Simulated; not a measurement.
# How long does r²SCAN take for CH2AlFSi?

CH2AlFSi (SMILES C=[Si-][Al+][F]) has 6 atoms, and is taken here as neutral and with spin multiplicity 3, which need not be its ground state. A run at the r²SCAN-D4/def2-SVP level (74 basis functions) needed 4.5 s, on 1 thread of an Arm Neoverse V1.

Neighbour distances: Al–Si 2.40 Å, Al–F 1.69 Å, Si–C 1.80 Å, C–H 1.09 Å. Single points, run with an electronic-structure code. Settings: unrestricted. Each run used 1 thread of an Arm Neoverse V1.

| Method | Basis | Energy (hartree) | Wall time | Notes |
| --- | --- | --- | --- | --- |
| r²SCAN-D4 | def2-SVP (74 functions) | −670.61467 | 4.5 s | no search from other starts |
| HF | STO-3G (30 functions) | −661.06908 | 0.87 s |  |

No cost ratio is given, since the runs differ in settings. ⟨S²⟩ of the unrestricted determinant reaches 2.81, against 2.00 for a pure spin state.

The r²SCAN-D4/def2-SVP run was launched with `dft run input.yaml --threads 1 --pin off --max-ram 2610MiB --events-out events.jsonl --progress --plain --runs-dir runs`.

Times are wall-clock times, each measured once on a shared host, where other jobs can slow it. The times of the program are those of a development build of December 2026. Unless noted, its times include a search for a lower state from other starts. Results belong to these settings; their convergence is not shown here.
